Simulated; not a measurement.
# C4H4FNO at 3 levels of theory: results, times and hardware

C4H4FNO (SMILES Cc1cnc(F)o1) has 11 atoms, and is taken here as neutral and with spin multiplicity 1. A run at the CCSD(T)/def2-SVP level (118 basis functions) needed 19 s, on 2 threads of an Intel Xeon at 2.7 GHz. Every run below took under a minute.

Neighbour distances include: C–F 1.31 Å, C–O 1.34 to 1.39 Å, C–N 1.28 to 1.40 Å, C–C 1.36 to 1.48 Å. Single points, computed with an electronic-structure code. Each run used 2 threads of an Intel Xeon at 2.7 GHz.

| Method | Basis | Energy (hartree) | Correlation energy (hartree) | Wall time | Notes |
| --- | --- | --- | --- | --- | --- |
| MP2 | def2-TZVPP (273 functions) | −383.99021 | −1.30824 | 9.0 s | 7 frozen orbitals |
| CCSD(T) | def2-SVP (118 functions) | −383.34797 | −1.11650 | 19 s | 7 frozen orbitals |

No ratio is drawn from the two times, since the runs differ in settings.

Another geometry was used too. Neighbour distances include: C–F 1.31 Å, C–O 1.33 to 1.37 Å, C–N 1.28 to 1.37 Å, C–C 1.36 to 1.48 Å. Single point, run with an electronic-structure code. Settings: def2-SVP (118 functions); no search from other starts. r²SCAN-D4 took 2.4 s on 2 threads of an Intel Xeon at 2.7 GHz. Result: energy −384.14682 hartree.

The CCSD(T)/def2-SVP run was launched with `dft run input.yaml --threads 2 --pin off --max-ram 4350MiB --events-out events.jsonl --progress --plain --runs-dir runs`.

Each time is the wall time of a single run on a host shared with other jobs, which makes it rough. The times of the program are those of a development build of December 2026. Unless noted, its times include a search for a lower state from other starts. Results belong to these settings; their convergence is not shown here.
